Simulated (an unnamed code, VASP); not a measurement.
LiSnS2 at 2 levels of theory: results, times and hardware

The system is a crystal of composition LiSnS2. A run at the r²SCAN level (4 atoms, 7×7×4 k mesh) took 4.1 min in VASP, with 1 MPI rank on an AMD EPYC 7R13 (Zen 3).

Cell: 4 atoms, space group P-3m1, edges of 3.773, 3.773 and 6.508 Å, angles of 90°, 90° and 120°, 20.05 Å³ per atom. Single points with forces and stress, run with VASP 6.6.1. Settings: no spin polarisation.

Method  Basis                         k mesh  Gap (eV)  Pressure (GPa)  Largest force (eV/Å)  Wall time  Hardware
PBE     PAW (Li_sv, S, Sn_d), 750 eV  9×9×6   none      0.0             0.008                 87 s       1 MPI rank, Intel Xeon 6975P-C (Granite Rapids)
r²SCAN  PAW (Li_sv, S, Sn_d), 830 eV  7×7×4   none      −1.2            0.174                 4.1 min    1 MPI rank, AMD EPYC 7R13 (Zen 3)

No cost ratio is given, since the runs differ in hardware and settings. The time of r²SCAN includes a first step with PBE, which took 59 s.

Starting cell: 4 atoms, space group P-3m1, edges of 3.675, 3.675 and 6.244 Å, angles of 90°, 90° and 120°, 18.26 Å³ per atom. Relaxation of cell and atoms, computed with the unnamed code. Settings: plane waves to 500 eV with PAW; a 6×6×4 k mesh; no spin polarisation; r²SCAN. Result: relaxed volume 19.74 Å³/atom, no gap.

Each step of the r²SCAN (VASP) run was launched with:
    mpirun -np 1 vasp_std > vasp.out

Times are wall-clock times, each measured once on a host shared with other jobs, which makes it rough. Results belong to these settings; their convergence is not shown here.
